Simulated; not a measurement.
# What PBE and CCSD(T) cost for C2H8AlClSi

C2H8AlClSi has 13 atoms, and is taken here as neutral and with spin multiplicity 1. A run at the CCSD(T)/def2-TZVPP level (300 basis functions) finished in 4.2 min, on 4 threads of an Arm Neoverse V2.

Neighbour distances include: Al–Cl 2.40 Å, C–Cl 1.93 Å, Si–C 1.89 Å, Al–C 1.97 Å. Single points, computed with an electronic-structure code. Each one ran with 4 threads of an Arm Neoverse V2.

| Method | Basis | Energy (hartree) | Correlation energy (hartree) | HOMO–LUMO gap (eV) | Dipole (D) | Wall time | Notes |
| --- | --- | --- | --- | --- | --- | --- | --- |
| PBE-D4 | def2-TZVPP (300 functions) | −1072.60591 | – | 4.69 | 1.92 | 3.4 s | also forces |
| r²SCAN-D4 | def2-TZVPP (300 functions) | −1073.06073 | – | 5.22 | 1.98 | 7.0 s | also forces |
| B3LYP-D4 | def2-TZVPP (300 functions) | −1073.27951 | – | 6.49 | 1.91 | 7.5 s | also forces |
| PBE0-D4 | def2-TZVPP (300 functions) | −1072.71145 | – | 6.91 | – | 4.5 s |  |
| ωB97X-V | def2-TZVPP (300 functions) | −1073.01951 | – | 11.29 | – | 11 s |  |
| B2PLYP | def2-TZVPP (300 functions) | −1072.74323 | – | – | – | 7.5 s | 17 frozen orbitals |
| MP2 | def2-QZVPP (564 functions) | −1071.62815 | −0.80593 | – | – | 33 s | 17 frozen orbitals |
| CCSD(T) | def2-TZVPP (300 functions) | −1071.64188 | −0.85231 | – | – | 4.2 min | 17 frozen orbitals |

With matching settings and hardware, r²SCAN-D4/def2-TZVPP took about 2.1 times as long as PBE-D4/def2-TZVPP, and B3LYP-D4/def2-TZVPP about 2.2 times. No ratio to PBE-D4/def2-TZVPP is drawn for the other higher levels, since the runs differ in settings.

The CCSD(T)/def2-TZVPP run was launched with `dft run in.yaml --threads 4 --pin off --events-out ev --progress --plain --max-ram 10444MiB`.

Times are wall-clock times, each measured once on a host shared with other jobs, which makes it rough. The times of the program are those of a development build of December 2026. Unless noted, its times include a search for a lower state from other starts. Results belong to these settings; their convergence is not shown here.
